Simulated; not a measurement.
# The cost of calculations on CH5NSeSi

CH5NSeSi (SMILES [SiH3]N=C[SeH]) has 9 atoms, and is taken here as neutral and with spin multiplicity 1. A run at the CCSD(T)/def2-TZVPP level (222 basis functions) needed 2.2 min, on 4 threads of an Arm Neoverse V1. Every run below took under five minutes.

Neighbour distances include: C–Se 1.94 Å, Si–N 1.73 Å, C–N 1.25 Å, Se–H 1.47 Å. Single points, computed with an electronic-structure code. Each run used 4 threads of an Arm Neoverse V1.

| Method | Basis | Energy (hartree) | Correlation energy (hartree) | HOMO–LUMO gap (eV) | Dipole (D) | Wall time | Notes |
| --- | --- | --- | --- | --- | --- | --- | --- |
| PBE-D4 | def2-TZVPP (222 functions) | −2786.32306 | – | 3.93 | 1.13 | 2.5 s | also forces |
| r²SCAN-D4 | def2-TZVPP (222 functions) | −2786.85599 | – | 4.36 | 1.22 | 5.5 s | also forces |
| B3LYP-D4 | def2-TZVPP (222 functions) | −2787.02196 | – | 5.74 | 1.21 | 4.8 s | also forces |
| PBE0-D4 | def2-TZVPP (222 functions) | −2786.43026 | – | 6.17 | – | 3.2 s |  |
| ωB97X-V | def2-TZVPP (222 functions) | −2786.64672 | – | 10.68 | – | 8.5 s |  |
| B2PLYP | def2-TZVPP (222 functions) | −2786.36779 | – | – | – | 7.0 s | 16 frozen orbitals |
| MP2 | def2-QZVPP (423 functions) | −2785.20054 | −1.09809 | – | – | 28 s | 16 frozen orbitals |
| CCSD(T) | def2-TZVPP (222 functions) | −2784.87098 | −0.82957 | – | – | 2.2 min | 16 frozen orbitals |

On like hardware and at like settings, r²SCAN-D4/def2-TZVPP took about 2.2 times as long as PBE-D4/def2-TZVPP, and B3LYP-D4/def2-TZVPP about 2.0 times. No ratio to PBE-D4/def2-TZVPP is drawn for the other higher levels, since the runs differ in settings.

The CCSD(T)/def2-TZVPP run was launched with `dft run in.yaml --threads 4 --pin off --events-out ev --progress --plain --max-ram 10444MiB`.

Times are wall-clock times, each measured once on a shared host, where other jobs can slow it. The times of the program are those of a development build of December 2026. Unless noted, its times include a search for a lower state from other starts. The results hold for the settings shown, and need not be converged.
